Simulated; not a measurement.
# How long does r²SCAN take for BSi2H7O3?

BSi2H7O3 (SMILES O[SiH2]OBO[SiH3]) has 13 atoms, and is taken here as neutral and with spin multiplicity 1. A run at the r²SCAN-D4/def2-SVP level (127 basis functions) needed 3.6 s, on 2 threads of an Intel Xeon Platinum 8375C (Ice Lake).

Neighbour distances include: Si–O 1.61 to 1.63 Å, B–O 1.33 Å, Si–H 1.46 to 1.47 Å, O–H 0.95 Å. Single points, run with an electronic-structure code. Hardware for each run: 2 threads of an Intel Xeon Platinum 8375C (Ice Lake).
- r²SCAN-D4 (def2-SVP, 127 functions; no search from other starts): 3.6 s; energy −833.35511 hartree, HOMO–LUMO gap 7.53 eV
- HF (STO-3G, 45 functions): 0.51 s; energy −821.35371 hartree

No cost ratio is given, since the runs differ in settings.

The r²SCAN-D4/def2-SVP run was launched with `dft run input.yaml --threads 2 --pin off --max-ram 6090MiB --events-out events.jsonl --progress --plain --runs-dir runs`.

Times are wall-clock times, each measured once on a shared host, where other jobs can slow it. The program was a development build of December 2026, and later builds may differ in speed. Unless noted, its times include a search for a lower state from other starts. The results hold for the settings shown, and need not be converged.
